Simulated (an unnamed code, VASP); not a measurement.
P2S3 at 2 levels of theory: results, times and hardware

The system is a crystal of composition P2S3. A relaxation of cell and atoms at the r²SCAN+rVV10 level (5 atoms, 6×6×4 k mesh) took 37 min in VASP, with 1 MPI rank on an AMD EPYC (Zen 5).

Starting cell: 5 atoms, space group P-3m1, edges of 4.151, 4.151 and 5.695 Å, angles of 90°, 90° and 120°, 16.99 Å³ per atom. Relaxation of cell and atoms, run with VASP 6.6.1. Settings: plane waves to 550 eV with PAW (P, S); a 6×6×4 k mesh; no spin polarisation. r²SCAN+rVV10 took 37 min with 1 MPI rank on an AMD EPYC (Zen 5). Result: relaxed volume 17.83 Å³/atom, no gap.

The time of r²SCAN+rVV10 includes a first relaxation with PBE, which took 12 min.

Starting cell: 10 atoms, space group P1, edges of 4.171, 8.340 and 5.714 Å, angles of 90.9°, 89.5° and 120.1°, 17.19 Å³ per atom. Relaxation of cell and atoms, run with the unnamed code. Further output: fields on a grid. Settings: plane waves to 420 eV with PAW; a 6×6×4 k mesh; no spin polarisation; PBEsol. Result: relaxed volume 24.79 Å³/atom, gap 1.70 eV.

Each step of the r²SCAN+rVV10 run was launched with:
    mpirun -np 1 vasp_std > vasp.out

Times are wall-clock times, each measured once on a shared host, where other jobs can slow it. The unnamed code was a development build of December 2026. Gaps are read on the k mesh, which can miss the band edges. The results hold for the settings shown, and need not be converged.
